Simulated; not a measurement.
# C2H7AlGe at 11 levels of theory: results, times and hardware

C2H7AlGe has 11 atoms, and is taken here as neutral and with spin multiplicity 1. A run at the CCSD(T)/def2-TZVPP level (250 basis functions) took 76 s, on 4 threads of an Intel Xeon at 2.8 GHz. Every run below took under five minutes.

Neighbour distances include: Al–Ge 2.63 Å, Ge–C 1.90 Å, Al–C 1.93 to 1.97 Å, C–C 1.54 Å. Single points, run with an electronic-structure code. Hardware for each run: 4 threads of an Intel Xeon at 2.8 GHz.

| Method | Basis | Energy (hartree) | Correlation energy (hartree) | HOMO–LUMO gap (eV) | Dipole (D) | Wall time | Notes |
| --- | --- | --- | --- | --- | --- | --- | --- |
| LDA | def2-TZVPP (250 functions) | −2394.84172 | – | 3.12 | – | 1.2 s |  |
| revPBE-D4 | def2-TZVPP (250 functions) | −2399.60691 | – | 3.27 | – | 1.9 s |  |
| B97M-V | def2-TZVPP (250 functions) | −2399.38486 | – | 3.65 | – | 6.5 s |  |
| r²SCAN-D4 | def2-TZVPP (250 functions) | −2399.73601 | – | 3.63 | 0.85 | 3.9 s | also forces |
| CAM-B3LYP-D4 | def2-TZVPP (250 functions) | −2399.89656 | – | 7.22 | – | 3.3 s |  |
| HSE06-D4 | def2-TZVPP (250 functions) | −2399.33880 | – | 4.25 | – | 3.2 s |  |
| PBE0-D4 | def2-TZVPP (250 functions) | −2399.35008 | – | 5.01 | – | 2.8 s |  |
| B2PLYP | def2-TZVPP (250 functions) | −2399.25002 | – | – | – | 4.9 s | 16 frozen orbitals |
| MP2 | def2-QZVPP (483 functions) | −2398.08169 | −0.98607 | – | – | 20 s | 16 frozen orbitals |
| RPA@PBE | def2-TZVPP (250 functions) | −2398.14886 | −1.16991 | – | – | 5.5 s | 16 frozen orbitals |
| CCSD(T) | def2-TZVPP (250 functions) | −2397.80541 | −0.76257 | – | – | 76 s | 16 frozen orbitals |

With matching settings and hardware, B2PLYP/def2-TZVPP took about 4.1 times as long as LDA/def2-TZVPP, RPA@PBE/def2-TZVPP about 4.6 times and CCSD(T)/def2-TZVPP about 63 times. No ratio to LDA/def2-TZVPP is drawn for r²SCAN-D4/def2-TZVPP or MP2/def2-QZVPP, since the runs differ in settings.

The CCSD(T)/def2-TZVPP run was launched with `dft run in.yaml --threads 4 --pin off --events-out ev --progress --plain --max-ram 10444MiB`.

Times are wall-clock times, each measured once on a host shared with other jobs, which makes it rough. The times of the program are those of a development build of December 2026. Unless noted, its times include a search for a lower state from other starts. The results hold for the settings shown, and need not be converged.
